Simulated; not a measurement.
# Cu5F2: results and run times by method

Cu5F2 has 7 atoms, and is taken here with a charge of +1 and with spin multiplicity 1. A run at the RPA@PBE/def2-TZVP level (287 basis functions) needed 12 s, on 4 threads of an Intel Xeon Platinum 8375C (Ice Lake), building on an earlier run.

Neighbour distances: Cu–Cu 2.27 to 2.32 Å, Cu–F 1.80 to 1.88 Å. Single points, run with an electronic-structure code. Settings: no search from other starts. Each one ran with 4 threads of an Intel Xeon Platinum 8375C (Ice Lake).

| Method | Basis | Energy (hartree) | Correlation energy (hartree) | HOMO–LUMO gap (eV) | Wall time | Notes |
| --- | --- | --- | --- | --- | --- | --- |
| PBE-D4 | def2-TZVP (287 functions) | −8400.90653 | – | 0.83 | 4.4 s | started from an earlier run; also forces |
| revPBE-D4 | def2-TZVP (287 functions) | −8401.74703 | – | 0.83 | 3.8 s | started from an earlier run |
| r²SCAN-D4 | def2-TZVP (287 functions) | −8402.14945 | – | 1.08 | 6.5 s | started from an earlier run |
| HF | STO-3G (100 functions) | −8297.82230 | – | 7.69 | 13 s |  |
| B3LYP-D4 | def2-TZVP (287 functions) | −8402.55464 | – | 2.58 | 8.0 s | started from an earlier run |
| BHLYP-D4 | def2-TZVP (287 functions) | −8401.93421 | – | 4.73 | 9.0 s | started from an earlier run |
| PBE0-D4 | def2-TZVP (287 functions) | −8400.88358 | – | 3.24 | 10 s | started from an earlier run |
| MP2 | def2-TZVP (287 functions) | −8396.20728 | −2.64444 | – | 11 s | 47 frozen orbitals; started from an earlier run |
| RPA@PBE | def2-TZVP (287 functions) | −8396.64673 | −3.34537 | – | 12 s | 47 frozen orbitals; started from an earlier run |

No ratio to PBE-D4/def2-TZVP is drawn for the higher levels, since the runs differ in settings.

The RPA@PBE/def2-TZVP run was launched with `dft run in.yaml --threads 4 --pin off --events-out ev --progress --plain --max-ram 4787MiB`.

Times are wall-clock times, each measured once on a host shared with other jobs, which makes it rough. The times of the program are those of a development build of December 2026. The results hold for the settings shown, and need not be converged.
